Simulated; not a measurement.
# Timings for Zn8Sn4O15: PBEsol and PBE0

The system is a supercell of composition Zn8Sn4O15. A run at the PBE0 level (27 atoms, 1×1×1 k mesh) needed 12 s, on 8 threads of an Intel Xeon Platinum 8259CL (Cascade Lake). Every run below took under a minute.

Starting cell: 27 atoms, edges of 5.993, 6.243 and 8.672 Å, angles of 90°, 12.02 Å³ per atom. Relaxation of the atoms, computed with an electronic-structure code. Settings: plane waves to 420 eV with PAW (an earlier set); a 1×1×1 k mesh; no spin polarisation. PBEsol took 4.0 s on 8 threads of an Intel Xeon Platinum 8259CL (Cascade Lake). Result: gap 2.33 eV.

Cell: 27 atoms, edges of 5.993, 6.243 and 8.672 Å, angles of 90°, 12.02 Å³ per atom. Its atoms' positions may differ from those above. Single point with forces, computed with an electronic-structure code. Settings: plane waves to 420 eV with PAW (an earlier set); a 1×1×1 k mesh; no spin polarisation. PBE0 took 12 s on 8 threads of an Intel Xeon Platinum 8259CL (Cascade Lake). Result: gap 4.31 eV, largest force 0.481 eV/Å.

At one k point in this cell, the results of PBE0 may be off.

The PBE0 run was launched with `dft run input.yaml --threads 8 --pin off --max-ram 18841MiB --backend cpu --events-out ev --progress --plain --runs-dir out`.

Each time is the wall time of a single run on a host shared with other jobs, which makes it rough. The times of the program are those of a development build of December 2026. Gaps lie between the cell's highest filled and lowest empty level on the k mesh. The 1×1×1 mesh is coarse, and a denser one would cost more. The results hold for the settings shown, and need not be converged.
